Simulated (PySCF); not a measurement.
# C6H4O3S at 2 levels of theory: results, times and hardware

C6H4O3S (SMILES O=C1C=C(S)C(=O)C=C1O) has 14 atoms, and is taken here as neutral and with spin multiplicity 1. A run at the PBE0/def2-SVP level (164 basis functions) took 36 s in PySCF, on 1 thread of an Intel Xeon at 2.5 GHz.

Neighbour distances include: C–S 1.72 Å, C–O 1.22 to 1.32 Å, C–C 1.35 to 1.51 Å, S–H 1.35 Å. NMR calculation with field gradients and fields on a grid, computed with PySCF 2.14.0 (with in-house routines). Settings: pcSseg-1 (197 functions); density fitting; continuum solvent, dimethylsulfoxide. ωB97X-D took 2.8 min on 1 thread of an Intel Xeon at 2.5 GHz. Result: mean C shielding 29.8 ppm, mean H shielding 24.28 ppm, HOMO–LUMO gap 6.81 eV.

The geometry is the same as above. Single point, computed with PySCF 2.14.0 (with in-house routines). Settings: def2-SVP (164 functions); density fitting; continuum solvent, dimethylsulfoxide. PBE0 took 36 s on 1 thread of an Intel Xeon at 2.5 GHz. Result: energy −853.79989 hartree, HOMO–LUMO gap 3.47 eV, dipole 0.62 D.

Times are wall-clock times, each measured once on a shared host, where other jobs can slow it. Results belong to these settings; their convergence is not shown here.
